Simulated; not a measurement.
# How long does PBE0 take for LiCl2?

LiCl2 has 3 atoms, and is taken here as neutral and with spin multiplicity 2. A run at the PBE0-D4/def2-SVPD level (66 basis functions) needed 4.6 s, on 1 thread of an Arm Neoverse V2.

Neighbour distances: Li–Cl 2.28 Å. No bond of normal length joins Cl and LiCl, which come within 3.31 Å. Single point with forces, computed with an electronic-structure code. Settings: def2-SVPD (66 functions); unrestricted. PBE0-D4 took 4.6 s on 1 thread of an Arm Neoverse V2. Result: energy −927.34024 hartree, dipole 9.27 D.

Another geometry was used too. Neighbour distances: Li–Cl 2.41 Å. No bond of normal length joins LiCl and Cl, which come within 3.23 Å. Single point with forces, run with an electronic-structure code. Settings: def2-SVPD (66 functions); unrestricted. PBE-D4 took 11 s on 1 thread of an Arm Neoverse V2. Result: energy −927.25787 hartree, dipole 11.35 D.

The PBE0-D4 run was launched with `dft run input.yaml --threads 1 --pin off --max-ram 2560MiB --backend cpu --events-out ev --progress --plain --runs-dir out`.

Times are wall-clock times, each measured once on a shared host, where other jobs can slow it. The times of the program are those of a development build of December 2026. Unless noted, its times include a search for a lower state from other starts. Results belong to these settings; their convergence is not shown here.
